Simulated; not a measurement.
# How long does RPA@PBE take for Hg4S3?

Hg4S3 has 7 atoms, and is taken here as neutral and with spin multiplicity 1. A run at the RPA@PBE/def2-TZVP level (283 basis functions) needed 21 s, on 4 threads of an Arm Neoverse V2, building on an earlier run. Every run below took under a minute.

Neighbour distances: Hg–Hg 2.71 to 3.17 Å, Hg–S 2.41 to 2.52 Å, S–S 2.09 Å. No bond of normal length joins Hg3S3 and Hg, which come within 3.31 Å. Single points, run with an electronic-structure code. Settings: def2-TZVP (283 functions); no search from other starts; core potential; started from an earlier run. Hardware for each run: 4 threads of an Arm Neoverse V2.

| Method | Energy (hartree) | Correlation energy (hartree) | HOMO–LUMO gap (eV) | Dipole (D) | Wall time | Notes |
| --- | --- | --- | --- | --- | --- | --- |
| LDA | −1803.76775 | – | 1.09 | – | 3.0 s |  |
| PBE-D4 | −1808.35965 | – | 1.14 | 1.96 | 7.0 s | also forces |
| r²SCAN-D4 | −1808.89332 | – | 1.32 | – | 15 s |  |
| HF | −1802.79286 | – | 7.21 | – | 10 s |  |
| PBE0-D4 | −1808.27542 | – | 2.59 | – | 16 s |  |
| r²SCAN0-D4 | −1808.63407 | – | 2.71 | – | 21 s |  |
| MP2 | −1805.12465 | −2.33178 | – | – | 12 s | 15 frozen orbitals |
| RPA@PBE | −1805.77448 | −3.12949 | – | – | 21 s | 15 frozen orbitals |

No ratio to PBE-D4 is drawn for the higher levels, since the runs differ in settings.

The RPA@PBE run was launched with `dft run in.yaml --threads 4 --pin off --events-out ev --progress --plain --max-ram 4787MiB`.

Each time is the wall time of a single run on a shared host, where other jobs can slow it. The program was a development build of December 2026, and later builds may differ in speed. Results belong to these settings; their convergence is not shown here.
